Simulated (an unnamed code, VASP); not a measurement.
# How long does r²SCAN take for Zn16S15Br?

The system is a supercell of composition Zn16S15Br with a charge of +1 per cell. A run at the r²SCAN level (32 atoms, 3×3×2 k mesh) finished in 4.1 min in VASP, on one NVIDIA H100 GPU and 4 MPI ranks on an AMD EPYC 7R13 (Zen 3).

Cell: 32 atoms, edges of 7.622, 7.622 and 12.468 Å, angles of 90°, 90° and 120°, 19.60 Å³ per atom. Single point with forces, stress and field gradients, computed with VASP 6.6.1. Settings: plane waves to 440 eV with PAW (Br, S, Zn); a 3×3×2 k mesh; no spin polarisation. r²SCAN took 4.1 min on one NVIDIA H100 GPU and 4 MPI ranks on an AMD EPYC 7R13 (Zen 3). Result: largest force 0.058 eV/Å.

The time of r²SCAN includes a first step with PBE, which took 1.7 min. A busy host probably lengthened the run of r²SCAN.

Another structure of this composition, at the start: 32 atoms, edges of 7.645, 7.645 and 12.520 Å, angles of 90°, 90° and 120°, 19.81 Å³ per atom. Relaxation of the atoms, run with the unnamed code. Further output: populations and field gradients. Settings: plane waves to 420 eV with PAW; a 3×3×2 k mesh; no spin polarisation; PBE. Result: gap 2.06 eV.

Each step of the r²SCAN run was launched with `mpirun -np 4 vasp_std > vasp.out`.

Times are wall-clock times, each measured once on a shared host, where other jobs can slow it. Other jobs may have used the GPU too. Gaps lie between the cell's highest filled and lowest empty level on the k mesh. The results hold for the settings shown, and need not be converged.
